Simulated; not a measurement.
# The cost of calculations on HS3

HS3 (SMILES [S]SS) has 4 atoms, and is taken here as neutral and with spin multiplicity 2. A run at the CCSD(T)/def2-TZVPP level (140 basis functions) took 38 s, on 2 threads of an Intel Xeon Platinum 8259CL (Cascade Lake). Every run below took under a minute.

Neighbour distances: S–S 1.93 to 2.09 Å, S–H 1.35 Å. Single points, run with an electronic-structure code. Settings: def2-TZVPP (140 functions); unrestricted. Each one ran with 2 threads of an Intel Xeon Platinum 8259CL (Cascade Lake).
- PBE-D4: 3.7 s; energy −1194.71015 hartree
- r²SCAN-D4: 6.0 s; energy −1195.13031 hartree
- B3LYP-D4: 4.1 s; energy −1195.26570 hartree
- PBE0-D4: 4.2 s; energy −1194.79620 hartree
- ωB97M-V: 12 s; energy −1195.13885 hartree
- CCSD(T) (15 frozen orbitals): 38 s; energy −1193.77987 hartree, correlation energy −0.57711 hartree

No ratio to PBE-D4 is drawn for the higher levels, because of different settings or searches for a lower state.

The CCSD(T) run was launched with `dft run in.yaml --threads 2 --pin off --events-out ev --progress --plain --max-ram 4352MiB`.

Times are wall-clock times, each measured once on a host shared with other jobs, which makes it rough. The times of the program are those of a development build of December 2026. Unless noted, its times include a search for a lower state from other starts. The results hold for the settings shown, and need not be converged.
